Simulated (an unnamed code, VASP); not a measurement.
# How long does r²SCAN take for KTiI5?

The system is a crystal of composition KTiI5. A relaxation of cell and atoms at the r²SCAN+rVV10 level (7 atoms, 6×6×6 k mesh) needed 5.1 min in the unnamed code, on 4 threads of an Arm Neoverse V1.

Starting cell: 7 atoms, space group Immm, edges of 8.530 Å, angles of 141.4°, 106.7° and 86.1°, 51.17 Å³ per atom. Relaxation of cell and atoms, computed with the unnamed code. Further output: fields on a grid. Settings: plane waves to 500 eV with PAW; a 6×6×6 k mesh; no spin polarisation. r²SCAN+rVV10 took 5.1 min on 4 threads of an Arm Neoverse V1. Result: relaxed volume 50.26 Å³/atom, gap 0.14 eV.

The cell is the same as at the start above. Single point with forces, stress and fields on a grid, computed with VASP 6.6.1. Settings: plane waves to 500 eV with PAW (I, K_sv, Ti_sv); a 4×4×4 k mesh; no spin polarisation; PBEsol. Result: no gap, pressure 0.0 GPa, largest force 0.011 eV/Å.

The r²SCAN+rVV10 run was launched with `dft run input.yaml --threads 4 --pin off --max-ram 4608MiB --backend cpu --events-out ev --progress --plain --runs-dir out`.

Each time is the wall time of a single run on a shared host, where other jobs can slow it. The unnamed code was a development build of December 2026, and later builds may differ in speed. Gaps are read on the k mesh, which can miss the band edges. The results hold for the settings shown, and need not be converged.
